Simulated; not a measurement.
# Timings for C8H11N: HF and r²SCAN

C8H11N (SMILES C#CC1CC=NC1CC) has 20 atoms, and is taken here as neutral and with spin multiplicity 1. A run at the r²SCAN-D4/def2-SVP level (181 basis functions) needed 2.3 s, on 4 threads of an AMD EPYC 7R43 (Zen 3). Every run below took under ten seconds.

Neighbour distances: C–N 1.26 to 1.44 Å, C–C 1.20 to 1.56 Å, C–H 1.05 to 1.10 Å. Single points, computed with an electronic-structure code. Each run used 4 threads of an AMD EPYC 7R43 (Zen 3).

| Method | Basis | Energy (hartree) | Wall time | Notes |
| --- | --- | --- | --- | --- |
| r²SCAN-D4 | def2-SVP (181 functions) | −365.64696 | 2.3 s | no search from other starts |
| HF | STO-3G (56 functions) | −359.30862 | 0.30 s |  |

No cost ratio is given, since the runs differ in settings.

The r²SCAN-D4/def2-SVP run was launched with `dft run input.yaml --threads 4 --pin off --max-ram 8700MiB --events-out events.jsonl --progress --plain --runs-dir runs`.

Each time is the wall time of a single run on a shared host, where other jobs can slow it. The times of the program are those of a development build of December 2026. Unless noted, its times include a search for a lower state from other starts. The results hold for the settings shown, and need not be converged.
